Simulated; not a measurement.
# What PBE and CCSD(T) cost for BSCl3F6

BSCl3F6 (SMILES ClB(Cl)Cl.FS(F)(F)(F)(F)F) has 11 atoms, and is taken here as neutral and with spin multiplicity 1. A run at the CCSD(T)/def2-TZVPPD level (481 basis functions) finished in 34 s, on one NVIDIA H100 GPU and 11 threads of an AMD EPYC 7R13 (Zen 3). Every run below took under a minute.

Neighbour distances: S–F 1.56 to 1.57 Å, B–Cl 1.74 Å. No bond of normal length joins BCl3 and SF6, which come within 3.16 Å. Single points, run with an electronic-structure code.

| Method | Basis | Energy (hartree) | Correlation energy (hartree) | HOMO–LUMO gap (eV) | Wall time | Hardware | Notes |
| --- | --- | --- | --- | --- | --- | --- | --- |
| PBE-D4 | def2-TZVPPD (481 functions) | −2401.80563 | – | – | 1.6 s | 1 × NVIDIA H100 + 11 threads, AMD EPYC 7R13 (Zen 3) |  |
| revPBE-D4 | def2-TZVPPD (481 functions) | −2402.59951 | – | – | 1.9 s | 1 × NVIDIA H100 + 11 threads, AMD EPYC 7R13 (Zen 3) |  |
| B97M-V | def2-TZVPPD (481 functions) | −2402.45384 | – | – | 2.2 s | 1 × NVIDIA H100 + 11 threads, AMD EPYC 7R13 (Zen 3) |  |
| r²SCAN-D4 | def2-TZVPPD (481 functions) | −2402.75811 | – | – | 1.7 s | 1 × NVIDIA H100 + 11 threads, AMD EPYC 7R13 (Zen 3) |  |
| HF | STO-3G (71 functions) | −2369.12773 | – | – | 0.25 s | 11 threads, AMD EPYC 7R13 (Zen 3) |  |
| B3LYP-D4 | def2-TZVPPD (481 functions) | −2403.17346 | – | – | 1.8 s | 1 × NVIDIA H100 + 11 threads, AMD EPYC 7R13 (Zen 3) |  |
| HSE06-D4 | def2-TZVPPD (481 functions) | −2401.88084 | – | – | 1.8 s | 1 × NVIDIA H100 + 11 threads, AMD EPYC 7R13 (Zen 3) |  |
| PBE0-D4 | def2-TZVPPD (481 functions) | −2401.93610 | – | 7.33 | 1.7 s | 1 × NVIDIA H100 + 11 threads, AMD EPYC 7R13 (Zen 3) |  |
| B2PLYP | def2-TZVPPD (481 functions) | −2402.26191 | – | – | 2.7 s | 1 × NVIDIA H100 + 11 threads, AMD EPYC 7R13 (Zen 3) | 27 frozen orbitals |
| MP2 | def2-QZVPPD (775 functions) | −2400.40458 | −2.62325 | – | 3.6 s | 1 × NVIDIA H100 + 11 threads, AMD EPYC 7R13 (Zen 3) | 27 frozen orbitals |
| CCSD(T) | def2-TZVPPD (481 functions) | −2400.23997 | −2.53492 | – | 34 s | 1 × NVIDIA H100 + 11 threads, AMD EPYC 7R13 (Zen 3) | 27 frozen orbitals |

No ratio to PBE-D4/def2-TZVPPD is drawn for the higher levels, because of different settings or a GPU on a shared host.

The CCSD(T)/def2-TZVPPD run was launched with `dft run in.yaml --threads 11 --pin off --events-out ev --progress --plain --max-ram 120832MiB --backend cuda --devices 0, --max-vram 75GiB`.

Each time is the wall time of a single run on a host shared with other jobs, which makes it rough. The times of the program are those of a development build of December 2026. Unless noted, its times include a search for a lower state from other starts. Results belong to these settings; their convergence is not shown here.
